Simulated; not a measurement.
How long does r²SCAN take for C2H8SSeSi?

C2H8SSeSi (SMILES [SiH3][Se]CCS) has 13 atoms, and is taken here as neutral and with spin multiplicity 1. A run at the r²SCAN-D4/def2-SVP level (136 basis functions) needed 2.1 s, on 4 threads of an Arm Neoverse V1.

Neighbour distances include: Si–Se 2.28 Å, C–Se 1.99 Å, C–S 1.82 Å, C–C 1.51 Å. Single points, computed with an electronic-structure code. Each run used 4 threads of an Arm Neoverse V1.

Method     Basis                     Energy (hartree)  Wall time  Notes
r²SCAN-D4  def2-SVP (136 functions)  −3169.59603       2.1 s      no search from other starts
HF         STO-3G (54 functions)     −3131.83379       0.22 s

No cost ratio is given, since the runs differ in settings.

The r²SCAN-D4/def2-SVP run was launched with:
    dft run input.yaml --threads 4 --pin off --max-ram 7830MiB --events-out events.jsonl --progress --plain --runs-dir runs

Times are wall-clock times, each measured once on a host shared with other jobs, which makes it rough. The times of the program are those of a development build of December 2026. Unless noted, its times include a search for a lower state from other starts. The results hold for the settings shown, and need not be converged.
